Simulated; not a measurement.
# What HF and r²SCAN cost for CH2AlFSi

CH2AlFSi (SMILES [F][Al+][C-]=[SiH2]) has 6 atoms, and is taken here as neutral and with spin multiplicity 1. A run at the r²SCAN-D4/def2-SVP level (74 basis functions) needed 1.9 s, on 1 thread of an Arm Neoverse V1.

Neighbour distances: Al–F 1.67 Å, Si–C 1.78 Å, Al–C 1.88 Å, Si–H 1.47 Å. Single points, computed with an electronic-structure code. Each one ran with 1 thread of an Arm Neoverse V1.

| Method | Basis | Energy (hartree) | Wall time | Notes |
| --- | --- | --- | --- | --- |
| r²SCAN-D4 | def2-SVP (74 functions) | −670.61567 | 1.9 s | no search from other starts |
| HF | STO-3G (30 functions) | −661.01040 | 0.16 s |  |

No ratio is drawn from the two times, since the runs differ in settings.

The r²SCAN-D4/def2-SVP run was launched with `dft run input.yaml --threads 1 --pin off --max-ram 2610MiB --events-out events.jsonl --progress --plain --runs-dir runs`.

Each time is the wall time of a single run on a host shared with other jobs, which makes it rough. The times of the program are those of a development build of December 2026. Unless noted, its times include a search for a lower state from other starts. The results hold for the settings shown, and need not be converged.
